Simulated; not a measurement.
# The cost of calculations on BaSiF6

The system is a crystal of composition BaSiF6. A relaxation of cell and atoms at the r²SCAN level (8 atoms, 6×6×6 k mesh) needed 2.2 min, on 1 thread of an Arm Neoverse V1. Every run below took under five minutes.

Starting cell: 8 atoms, space group R-3m, edges of 4.842 Å, angles of 98.3°, 13.69 Å³ per atom. Relaxations of cell and atoms, run with an electronic-structure code. Settings: a 6×6×6 k mesh; no spin polarisation.

| Method | Basis | Relaxed volume (Å³/atom) | Gap (eV) | Wall time | Hardware |
| --- | --- | --- | --- | --- | --- |
| PBE | PAW, 420 eV | 13.71 | 7.46 | 25 s | 1 thread, Arm Neoverse V2 |
| r²SCAN | PAW, 500 eV | 13.05 | 8.79 | 2.2 min | 1 thread, Arm Neoverse V1 |

No ratio is drawn from the two times, since the runs differ in hardware and settings.

The r²SCAN run was launched with `dft run input.yaml --threads 1 --pin off --max-ram 2560MiB --backend cpu --events-out ev --progress --plain --runs-dir out`.

Each time is the wall time of a single run on a host shared with other jobs, which makes it rough. The program was a development build of December 2026, and later builds may differ in speed. Gaps are read on the k mesh, which can miss the band edges. The results hold for the settings shown, and need not be converged.
